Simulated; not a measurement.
How long does HSE06 take for Li16Nb16O49?

The system is a supercell of composition Li16Nb16O49 with a charge of +1 per cell. A run at the HSE06 level (81 atoms, 1×1×1 k mesh) finished in 5.3 min, on 8 threads of an Arm Neoverse V1, building on an earlier run. Every run below took under ten minutes.

Cell: 81 atoms, edges of 11.101 Å, angles of 55.7°, 10.76 Å³ per atom. Single points with forces, run with an electronic-structure code. Settings: a 1×1×1 k mesh; spin-polarised; total moment held. Each one ran with 8 threads of an Arm Neoverse V1.

Method  Basis                         Gap (eV)  Largest force (eV/Å)  Net moment (μB)  Wall time  Notes
PBE     PAW (an earlier set), 420 eV  0.85      0.022                 1.00             9.5 s      started from an earlier run
r²SCAN  PAW (an earlier set), 500 eV  1.34      0.623                 1.00             42 s
HSE06   PAW (an earlier set), 420 eV  2.80      1.741                 1.00             5.3 min    started from an earlier run; also populations, field gradients and analysis of states

No ratio to PBE is drawn for r²SCAN or HSE06, since the runs differ in settings. From PBE to HSE06 the gap goes from 0.85 to 2.80 eV.

The HSE06 run was launched with:
    dft run input.yaml --threads 8 --pin off --max-ram 18841MiB --backend cpu --events-out ev --progress --plain --runs-dir out

Each time is the wall time of a single run on a shared host, where other jobs can slow it. The times of the program are those of a development build of December 2026. With spin, its times can include a search for a lower state. Gaps lie between the cell's highest filled and lowest empty level on the k mesh. The 1×1×1 mesh is coarse, and a denser one would cost more. The results hold for the settings shown, and need not be converged.
